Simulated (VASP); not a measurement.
# Timings for SiSb2: PBE and r²SCAN

The system is a crystal of composition SiSb2. A run at the r²SCAN level (3 atoms, 10×10×5 k mesh) needed 6.7 min in VASP, with 1 MPI rank on an AMD EPYC (Zen 5).

Starting cell: 3 atoms, space group P-3m1, edges of 4.075, 4.075 and 5.159 Å, angles of 90°, 90° and 120°, 24.73 Å³ per atom. Relaxation of cell and atoms, run with VASP 6.6.1. Settings: plane waves to 500 eV with PAW (Sb, Si); a 12×12×10 k mesh; no spin polarisation. PBE took 2.7 min with 1 MPI rank on an AMD EPYC (Zen 5). Result: relaxed volume 24.83 Å³/atom, no gap.

Another cell: 3 atoms, space group P-3m1, edges of 4.099, 4.099 and 6.427 Å, angles of 90°, 90° and 120°, 31.17 Å³ per atom. Single point with forces and stress, run with VASP 6.6.1. Settings: plane waves to 550 eV with PAW (Sb, Si); a 10×10×5 k mesh; no spin polarisation. r²SCAN took 6.7 min with 1 MPI rank on an AMD EPYC (Zen 5). Result: no gap, pressure −8.2 GPa, largest force 0.510 eV/Å.

The forces show that the atoms are well away from equilibrium. The time of r²SCAN includes a first step with PBE, which took 83 s.

Each step of the r²SCAN run was launched with `mpirun -np 1 vasp_std > vasp.out`.

Each time is the wall time of a single run on a shared host, where other jobs can slow it. The results hold for the settings shown, and need not be converged.
